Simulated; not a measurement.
# Timings for C4H5F3: LDA, CCSD(T) and more

C4H5F3 (SMILES FC1CC(F)(F)C1) has 12 atoms, and is taken here as neutral and with spin multiplicity 1. A run at the CCSD(T)/def2-TZVPP level (287 basis functions) needed 5.8 min, on 4 threads of an Intel Xeon Platinum 8259CL (Cascade Lake).

Neighbour distances: C–F 1.35 to 1.37 Å, C–C 1.52 to 1.54 Å, C–H 1.09 Å. Single points, computed with an electronic-structure code. Each run used 4 threads of an Intel Xeon Platinum 8259CL (Cascade Lake).

| Method | Basis | Energy (hartree) | Correlation energy (hartree) | HOMO–LUMO gap (eV) | Dipole (D) | Wall time | Notes |
| --- | --- | --- | --- | --- | --- | --- | --- |
| LDA | def2-TZVPP (287 functions) | −451.80688 | – | 7.68 | – | 1.8 s |  |
| revPBE-D4 | def2-TZVPP (287 functions) | −455.01403 | – | 7.69 | – | 2.6 s |  |
| B97M-V | def2-TZVPP (287 functions) | −455.03251 | – | 8.49 | – | 9.5 s |  |
| r²SCAN-D4 | def2-TZVPP (287 functions) | −454.92239 | – | 8.53 | 0.84 | 5.5 s | also forces |
| CAM-B3LYP-D4 | def2-TZVPP (287 functions) | −454.99189 | – | 12.75 | – | 4.5 s |  |
| HSE06-D4 | def2-TZVPP (287 functions) | −454.65285 | – | 9.53 | – | 4.5 s |  |
| PBE0-D4 | def2-TZVPP (287 functions) | −454.67429 | – | 10.32 | – | 3.9 s |  |
| PBE-QIDH | def2-TZVPP (287 functions) | −454.60746 | – | – | – | 8.0 s | 7 frozen orbitals |
| MP2 | def2-QZVPP (549 functions) | −454.39977 | −1.51344 | – | – | 38 s | 7 frozen orbitals |
| RPA@PBE | def2-TZVPP (287 functions) | −454.95468 | −2.16739 | – | – | 7.0 s | 7 frozen orbitals |
| CCSD(T) | def2-TZVPP (287 functions) | −454.34644 | −1.47955 | – | – | 5.8 min | 7 frozen orbitals |

At the same numerical settings on the same kind of machine, PBE-QIDH/def2-TZVPP took about 4.6 times as long as LDA/def2-TZVPP, RPA@PBE/def2-TZVPP about 4.0 times and CCSD(T)/def2-TZVPP about 200 times. No ratio to LDA/def2-TZVPP is drawn for r²SCAN-D4/def2-TZVPP or MP2/def2-QZVPP, since the runs differ in settings.

The CCSD(T)/def2-TZVPP run was launched with `dft run in.yaml --threads 4 --pin off --events-out ev --progress --plain --max-ram 11315MiB`.

Each time is the wall time of a single run on a shared host, where other jobs can slow it. The program was a development build of December 2026, and later builds may differ in speed. Unless noted, its times include a search for a lower state from other starts. The results hold for the settings shown, and need not be converged.
